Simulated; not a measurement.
# Timings for Au3H5: PBE, RPA@PBE and more

Au3H5 has 8 atoms, and is taken here as neutral and with spin multiplicity 3, which need not be its ground state. A run at the RPA@PBE/def2-TZVP level (150 basis functions) needed 5.5 s, on 4 threads of an Arm Neoverse V2, building on an earlier run.

Neighbour distances: Au–Au 2.68 to 2.87 Å, Au–H 1.59 to 1.80 Å. Single points, computed with an electronic-structure code. Settings: def2-TZVP (150 functions); unrestricted; no search from other starts; core potential; started from an earlier run. Hardware for each run: 4 threads of an Arm Neoverse V2.

| Method | Energy (hartree) | Correlation energy (hartree) | Wall time | Notes |
| --- | --- | --- | --- | --- |
| PBE-D4 | −410.28314 | – | 2.6 s |  |
| revPBE-D4 | −410.43463 | – | 2.6 s |  |
| r²SCAN-D4 | −410.34309 | – | 5.5 s |  |
| LC-ωPBE | −410.19716 | – | 3.3 s |  |
| PBE0-D4 | −410.13130 | – | 4.0 s |  |
| ωB97X-V | −410.02151 | – | 11 s |  |
| RPA@PBE | −408.91239 | −1.84704 | 5.5 s | no frozen orbitals |

No ratio to PBE-D4 is drawn for the higher levels, because of a start from an earlier run.

The RPA@PBE run was launched with `dft run in.yaml --threads 4 --pin off --events-out ev --progress --plain --max-ram 3916MiB`.

Each time is the wall time of a single run on a shared host, where other jobs can slow it. The times of the program are those of a development build of December 2026. Results belong to these settings; their convergence is not shown here.
